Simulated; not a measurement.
# What MP2 and CCSD(T) cost for C5H7AlO

C5H7AlO (SMILES Cc1co[c]([AlH2])c1) has 14 atoms, and is taken here as neutral and with spin multiplicity 1. A run at the CCSD(T)/def2-SVP level (137 basis functions) took 19 s, on 4 threads of an Arm Neoverse V1. Every run below took under a minute.

Neighbour distances include: Al–C 1.94 Å, C–O 1.35 to 1.39 Å, C–C 1.38 to 1.50 Å, Al–H 1.60 Å. Single points, run with an electronic-structure code. Each run used 4 threads of an Arm Neoverse V1.
- MP2 (def2-TZVPP, 326 functions; 11 frozen orbitals): 8.4 s; energy −511.38372 hartree, correlation energy −1.11884 hartree
- CCSD(T) (def2-SVP, 137 functions; 11 frozen orbitals): 19 s; energy −510.88067 hartree, correlation energy −0.99992 hartree

No cost ratio is given, since the runs differ in settings.

The CCSD(T)/def2-SVP run was launched with `dft run input.yaml --threads 4 --pin off --max-ram 7830MiB --events-out events.jsonl --progress --plain --runs-dir runs`.

Each time is the wall time of a single run on a shared host, where other jobs can slow it. The program was a development build of December 2026, and later builds may differ in speed. Unless noted, its times include a search for a lower state from other starts. Results belong to these settings; their convergence is not shown here.
